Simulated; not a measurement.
# How long does r²SCAN take for MgAlNO2?

MgAlNO2 has 5 atoms, and is taken here as neutral and with spin multiplicity 1. A run at the r²SCAN-D4/def2-SVP level (78 basis functions) finished in 4.8 s, on 1 thread of an Arm Neoverse V2. Every run below took under ten seconds.

Neighbour distances include: Al–O 1.58 to 1.76 Å, Al–N 1.83 Å, Mg–O 1.95 Å, Mg–N 1.87 Å. Single points, computed with an electronic-structure code. Each one ran with 1 thread of an Arm Neoverse V2.
- r²SCAN-D4 (def2-SVP, 78 functions; no search from other starts): 4.8 s; energy −647.16314 hartree
- HF (STO-3G, 33 functions): 0.26 s; energy −637.35334 hartree

No cost ratio is given, since the runs differ in settings.

The r²SCAN-D4/def2-SVP run was launched with `dft run input.yaml --threads 1 --pin off --max-ram 2610MiB --events-out events.jsonl --progress --plain --runs-dir runs`.

Times are wall-clock times, each measured once on a shared host, where other jobs can slow it. The program was a development build of December 2026, and later builds may differ in speed. Unless noted, its times include a search for a lower state from other starts. Results belong to these settings; their convergence is not shown here.
